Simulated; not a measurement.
# Ge11N16H at 2 levels of theory: results, times and hardware

The system is a supercell of composition Ge11N16H with a charge of −3 per cell. A run at the PBE0 level (28 atoms, 1×1×1 shifted k mesh) finished in 20 s, on 8 threads of an AMD EPYC 7R43 (Zen 3), building on an earlier run.

Cell: 28 atoms, edges of 8.131, 8.131 and 6.229 Å, angles of 90°, 90° and 120°, 12.74 Å³ per atom. Single points with forces, computed with an electronic-structure code. Settings: plane waves to 420 eV with PAW (an earlier set); a 1×1×1 shifted k mesh; no spin polarisation. Hardware for each run: 8 threads of an AMD EPYC 7R43 (Zen 3).
- PBE: 2.5 s; gap 1.78 eV, largest force 4.027 eV/Å
- PBE0 (started from an earlier run): 20 s; gap 3.93 eV, largest force 4.316 eV/Å

No ratio is drawn from the two times, since the runs differ in settings. The gap is 2.15 eV wider with PBE0 than with PBE. The forces show that the atoms are well away from equilibrium.

The PBE0 run was launched with `dft run input.yaml --threads 8 --pin off --max-ram 18841MiB --backend cpu --events-out ev --progress --plain --runs-dir out`.

Each time is the wall time of a single run on a shared host, where other jobs can slow it. The times of the program are those of a development build of December 2026. Gaps lie between the cell's highest filled and lowest empty level on the k mesh. The 1×1×1 mesh is coarse, and a denser one would cost more. The results hold for the settings shown, and need not be converged.
